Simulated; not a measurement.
# The cost of calculations on GeSiH4BrCl

GeSiH4BrCl (SMILES Cl[SiH]([GeH3])Br) has 8 atoms, and is taken here as neutral and with spin multiplicity 1. A run at the CCSD(T)/def2-SVP level (120 basis functions) took 36 s, on 2 threads of an AMD EPYC (Zen 3).

Neighbour distances include: Si–Br 2.24 Å, Ge–Si 2.39 Å, Si–Cl 2.08 Å, Ge–H 1.55 Å. Single points, computed with an electronic-structure code. Each one ran with 2 threads of an AMD EPYC (Zen 3).
- MP2 (def2-TZVPP, 236 functions; 28 frozen orbitals): 19 s; energy −5399.51492 hartree, correlation energy −0.84519 hartree
- CCSD(T) (def2-SVP, 120 functions; 28 frozen orbitals): 36 s; energy −5398.57021 hartree, correlation energy −0.74538 hartree

No cost ratio is given, since the runs differ in settings.

Another geometry was used too. Neighbour distances include: Si–Br 2.22 Å, Ge–Si 2.33 Å, Si–Cl 2.01 Å, Ge–H 1.49 Å. Single point, run with an electronic-structure code. Settings: def2-SVP (120 functions); no search from other starts. r²SCAN-D4 took 5.4 s on 2 threads of an AMD EPYC (Zen 3). Result: energy −5402.47066 hartree, HOMO–LUMO gap 6.18 eV.

The CCSD(T)/def2-SVP run was launched with `dft run input.yaml --threads 2 --pin off --max-ram 5220MiB --events-out events.jsonl --progress --plain --runs-dir runs`.

Times are wall-clock times, each measured once on a shared host, where other jobs can slow it. The times of the program are those of a development build of December 2026. Unless noted, its times include a search for a lower state from other starts. The results hold for the settings shown, and need not be converged.
